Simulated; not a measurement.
# CH5FGeTeZn at 11 levels of theory: results, times and hardware

CH5FGeTeZn (SMILES [CH3][Zn][Te][GeH2][F]) has 10 atoms, and is taken here as neutral and with spin multiplicity 1. A run at the CCSD(T)/def2-TZVPP level (294 basis functions) took 7.5 s, on one NVIDIA H100 GPU and 2 threads of an AMD EPYC 7R13 (Zen 3). Every run below took under ten seconds.

Neighbour distances include: Ge–Te 2.51 Å, Zn–Te 2.54 Å, Ge–F 1.79 Å, Zn–C 1.94 Å. Single points, computed with an electronic-structure code. Settings: core potential. Each run used one NVIDIA H100 GPU and 2 threads of an AMD EPYC 7R13 (Zen 3).

| Method | Basis | Energy (hartree) | Correlation energy (hartree) | HOMO–LUMO gap (eV) | Dipole (D) | Wall time | Notes |
| --- | --- | --- | --- | --- | --- | --- | --- |
| BLYP-D4 | def2-TZVPP (294 functions) | −4265.61529 | – | 3.56 | – | 2.2 s |  |
| revPBE-D4 | def2-TZVPP (294 functions) | −4265.28218 | – | 3.70 | – | 1.9 s |  |
| B97M-V | def2-TZVPP (294 functions) | −4264.75489 | – | 4.07 | – | 2.6 s |  |
| r²SCAN-D4 | def2-TZVPP (294 functions) | −4265.56721 | – | 4.12 | 0.67 | 3.2 s | also forces |
| CAM-B3LYP-D4 | def2-TZVPP (294 functions) | −4265.73491 | – | 7.53 | – | 3.2 s |  |
| HSE06-D4 | def2-TZVPP (294 functions) | −4264.89883 | – | 4.68 | – | 2.2 s |  |
| PBE0-D4 | def2-TZVPP (294 functions) | −4264.90864 | – | 5.44 | – | 1.9 s |  |
| B2PLYP | def2-TZVPP (294 functions) | −4264.62844 | – | – | – | 2.5 s | 24 frozen orbitals |
| MP2 | def2-QZVPP (535 functions) | −4262.79861 | −2.15338 | – | – | 6.0 s | 24 frozen orbitals |
| RPA@PBE | def2-TZVPP (294 functions) | −4262.74985 | −2.30277 | – | – | 3.1 s | 24 frozen orbitals |
| CCSD(T) | def2-TZVPP (294 functions) | −4262.20575 | −1.65227 | – | – | 7.5 s | 24 frozen orbitals |

No ratio to BLYP-D4/def2-TZVPP is drawn for the higher levels, because of different settings or a GPU on a shared host.

The CCSD(T)/def2-TZVPP run was launched with `dft run in.yaml --threads 2 --pin off --events-out ev --progress --plain --max-ram 22528MiB --backend cuda --devices 0, --max-vram 18GiB`.

Times are wall-clock times, each measured once on a shared host, where other jobs can slow it. Other jobs may have used the GPU too. The program was a development build of December 2026, and later builds may differ in speed. Unless noted, its times include a search for a lower state from other starts. The results hold for the settings shown, and need not be converged.
